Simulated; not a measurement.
How long does r²SCAN take for CH2AlGaO?

CH2AlGaO has 6 atoms, and is taken here as neutral and with spin multiplicity 1. A run at the r²SCAN-D4/def2-SVP level (88 basis functions) took 1.6 s, on 2 threads of an Arm Neoverse V1. Every run below took under ten seconds.

Neighbour distances include: Ga–O 1.75 Å, Al–C 1.93 Å, C–O 1.40 Å, Al–H 1.61 Å. Single points, run with an electronic-structure code. Each one ran with 2 threads of an Arm Neoverse V1.

Method     Basis                    Energy (hartree)  Wall time  Notes
r²SCAN-D4  def2-SVP (88 functions)  −2281.19377       1.6 s      no search from other starts
HF         STO-3G (39 functions)    −2252.10481       0.62 s

No cost ratio is given, since the runs differ in settings.

The r²SCAN-D4/def2-SVP run was launched with:
    dft run input.yaml --threads 2 --pin off --max-ram 4350MiB --events-out events.jsonl --progress --plain --runs-dir runs

Each time is the wall time of a single run on a host shared with other jobs, which makes it rough. The program was a development build of December 2026, and later builds may differ in speed. Unless noted, its times include a search for a lower state from other starts. The results hold for the settings shown, and need not be converged.
